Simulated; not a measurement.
# What HF and r²SCAN cost for CHOSi

CHOSi (SMILES [O-]C=[Si]) has 4 atoms, and is taken here with a charge of −1 and with spin multiplicity 1. A run at the r²SCAN-D4/def2-SVPD level (75 basis functions) needed 1.4 s, on 1 thread of an Intel Xeon Platinum 8259CL (Cascade Lake).

Neighbour distances: Si–C 1.79 Å, C–O 1.28 Å, C–H 1.16 Å. Single points, computed with an electronic-structure code. Hardware for each run: 1 thread of an Intel Xeon Platinum 8259CL (Cascade Lake).

| Method | Basis | Energy (hartree) | HOMO–LUMO gap (eV) | Wall time | Notes |
| --- | --- | --- | --- | --- | --- |
| r²SCAN-D4 | def2-SVPD (75 functions) | −403.09716 | 0.51 | 1.4 s | no search from other starts |
| HF | STO-3G (20 functions) | −397.07277 | – | 0.14 s |  |

No ratio is drawn from the two times, since the runs differ in settings. The highest filled level lies above zero in at least one run, where the extra charge is then held only by the finite basis.

The r²SCAN-D4/def2-SVPD run was launched with `dft run input.yaml --threads 1 --pin off --max-ram 2610MiB --events-out events.jsonl --progress --plain --runs-dir runs`.

Times are wall-clock times, each measured once on a shared host, where other jobs can slow it. The program was a development build of December 2026, and later builds may differ in speed. Unless noted, its times include a search for a lower state from other starts. Results belong to these settings; their convergence is not shown here.
